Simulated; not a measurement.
# How long does MP2 take for Sn7?

Sn7 has 7 atoms, and is taken here with a charge of +1 and with spin multiplicity 4, which need not be its ground state. A run at the MP2/def2-SVP level (182 basis functions) needed 22 s, on 4 threads of an Arm Neoverse V2, building on an earlier run. Every run below took under five minutes.

Neighbour distances: Sn–Sn 2.89 to 3.42 Å. Single points, computed with an electronic-structure code. Settings: unrestricted; no search from other starts; core potential; started from an earlier run. Each one ran with 4 threads of an Arm Neoverse V2.

| Method | Basis | Energy (hartree) | Correlation energy (hartree) | Wall time | Notes |
| --- | --- | --- | --- | --- | --- |
| PBE-D4 | def2-TZVP (350 functions) | −1500.18466 | – | 21 s |  |
| revPBE-D4 | def2-TZVP (350 functions) | −1500.52212 | – | 18 s |  |
| r²SCAN-D4 | def2-TZVP (350 functions) | −1500.71103 | – | 51 s |  |
| HF | def2-TZVP (350 functions) | −1493.42833 | – | 82 s |  |
| PBE0-D4 | def2-TZVP (350 functions) | −1500.20706 | – | 56 s |  |
| MP2 | def2-SVP (182 functions) | −1494.08087 | −0.69575 | 22 s | 28 frozen orbitals |

No ratio to PBE-D4/def2-TZVP is drawn for r²SCAN-D4/def2-TZVP, PBE0-D4/def2-TZVP or MP2/def2-SVP, because of different settings or a start from an earlier run. ⟨S²⟩ of the unrestricted determinant reaches 4.22, against 3.75 for a pure spin state.

The MP2/def2-SVP run was launched with `dft run in.yaml --threads 4 --pin off --events-out ev --progress --plain --max-ram 6963MiB`.

Times are wall-clock times, each measured once on a host shared with other jobs, which makes it rough. The times of the program are those of a development build of December 2026. The results hold for the settings shown, and need not be converged.
